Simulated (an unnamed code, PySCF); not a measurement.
# The cost of calculations on C4H9GeNSi

C4H9GeNSi (SMILES N#CCC=C[SiH2][GeH3]) has 16 atoms, and is taken here as neutral and with spin multiplicity 1.

Neighbour distances include: Ge–Si 2.33 Å, Si–C 1.88 Å, C–N 1.14 Å, C–C 1.32 to 1.50 Å. Single points, run with the unnamed code. Hardware for each run: 4 threads of an Arm Neoverse V2.
- r²SCAN-D4 (def2-SVP, 165 functions; no search from other starts): 2.3 s; energy −2578.36886 hartree
- HF (STO-3G, 61 functions): 0.28 s; energy −2545.94571 hartree

No ratio is drawn from the two times, since the runs differ in settings.

Neighbour distances include: Ge–Si 2.33 Å, Si–C 1.88 Å, C–N 1.14 Å, C–C 1.32 to 1.50 Å. TDDFT calculation with polarisability, run with PySCF 2.14.0 (with in-house routines). Settings: def2-SVPD (234 functions); density fitting; PBE0 (6 singlets and 2 triplets). Result: lowest singlet excitation 6.49 eV, HOMO–LUMO gap 7.47 eV.

The r²SCAN-D4/def2-SVP run was launched with `dft run input.yaml --threads 4 --pin off --max-ram 7830MiB --events-out events.jsonl --progress --plain --runs-dir runs`.

Times are wall-clock times, each measured once on a shared host, where other jobs can slow it. The unnamed code was a development build of December 2026, and later builds may differ in speed. Unless noted, its times include a search for a lower state from other starts. Results belong to these settings; their convergence is not shown here.
